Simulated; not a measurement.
# How long does PBE0 take for CuF2?

CuF2 has 3 atoms, and is taken here with a charge of −1 and with spin multiplicity 3, which need not be its ground state. A run at the PBE0-D4/def2-TZVPD level (128 basis functions) needed 6.0 s, on 4 threads of an Arm Neoverse V2. Every run below took under ten seconds.

Neighbour distances: Cu–F 1.74 Å. Single points, computed with an electronic-structure code. Settings: def2-TZVPD (128 functions); unrestricted; no search from other starts. Each one ran with 4 threads of an Arm Neoverse V2.

| Method | Energy (hartree) | Wall time | Notes |
| --- | --- | --- | --- |
| PBE-D4 | −1839.88265 | 6.5 s | started from an earlier run |
| r²SCAN-D4 | −1840.22233 | 6.5 s | started from an earlier run |
| PBE0-D4 | −1839.87927 | 6.0 s |  |

No ratio to PBE-D4 is drawn for r²SCAN-D4 or PBE0-D4, because of different settings or a start from an earlier run. The highest filled level lies above zero in at least one run, where the extra charge is then held only by the finite basis.

The PBE0-D4 run was launched with `dft run in.yaml --threads 4 --pin off --events-out ev --progress --plain --max-ram 3916MiB`.

Times are wall-clock times, each measured once on a host shared with other jobs, which makes it rough. The program was a development build of December 2026, and later builds may differ in speed. Results belong to these settings; their convergence is not shown here.
